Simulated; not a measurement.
# How long does PBE0 take for GeO2?

The system is a crystal of composition GeO2. A run at the PBE0 level (9 atoms, 6×6×2 k mesh) finished in 77 s, on 4 threads of an Arm Neoverse V1. Every run below took under five minutes.

Starting cell: 9 atoms, space group P3_121, edges of 4.989, 4.989 and 5.653 Å, angles of 90°, 90° and 120°, 13.54 Å³ per atom. Relaxations of cell and atoms, computed with an electronic-structure code. Settings: a 6×6×6 k mesh; no spin polarisation. Each one ran with 4 threads of an Arm Neoverse V1.

| Method | Basis | Relaxed volume (Å³/atom) | Gap (eV) | Wall time |
| --- | --- | --- | --- | --- |
| PBE | PAW (an earlier set), 420 eV | 14.39 | 3.21 | 59 s |
| PBEsol | PAW (an earlier set), 420 eV | 13.63 | 3.36 | 35 s |
| r²SCAN | PAW (an earlier set), 500 eV | 13.58 | 4.22 | 50 s |

No ratio to PBE is drawn for r²SCAN, since the runs differ in settings.

Another cell: 9 atoms, space group P3_121, edges of 4.987, 4.987 and 5.676 Å, angles of 90°, 90° and 120°, 13.58 Å³ per atom. Single point with forces, stress, DOS, Bader charges, populations and fields on a grid, computed with an electronic-structure code. Settings: plane waves to 420 eV with PAW (an earlier set); a 6×6×2 k mesh; no spin polarisation. PBE0 took 77 s on 4 threads of an Arm Neoverse V1. Result: gap 6.22 eV, pressure 0.0 GPa, largest force 0.146 eV/Å.

The PBE0 run was launched with `dft run input.yaml --threads 4 --pin off --max-ram 10240MiB --backend cpu --events-out ev --progress --plain --runs-dir out`.

Times are wall-clock times, each measured once on a host shared with other jobs, which makes it rough. The times of the program are those of a development build of December 2026. Gaps are read on the k mesh, which can miss the band edges. The results hold for the settings shown, and need not be converged.
